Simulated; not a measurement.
# The cost of calculations on C4H7Li

C4H7Li has 12 atoms, and is taken here as neutral and with spin multiplicity 1. A run at the CCSD(T)/def2-SVP level (100 basis functions) needed 7.5 s, on 2 threads of an Arm Neoverse V2. Every run below took under ten seconds.

Neighbour distances: C–C 1.40 to 1.51 Å, Li–C 2.02 to 2.09 Å, C–H 1.09 to 1.11 Å. Single points, run with an electronic-structure code. Each run used 2 threads of an Arm Neoverse V2.
- MP2 (def2-TZVPP, 241 functions; 4 frozen orbitals): 4.8 s; energy −163.74316 hartree, correlation energy −0.73136 hartree
- CCSD(T) (def2-SVP, 100 functions; 4 frozen orbitals): 7.5 s; energy −163.47942 hartree, correlation energy −0.64316 hartree

No ratio is drawn from the two times, since the runs differ in settings.

The CCSD(T)/def2-SVP run was launched with `dft run input.yaml --threads 2 --pin off --max-ram 4350MiB --events-out events.jsonl --progress --plain --runs-dir runs`.

Each time is the wall time of a single run on a shared host, where other jobs can slow it. The times of the program are those of a development build of December 2026. Unless noted, its times include a search for a lower state from other starts. Results belong to these settings; their convergence is not shown here.
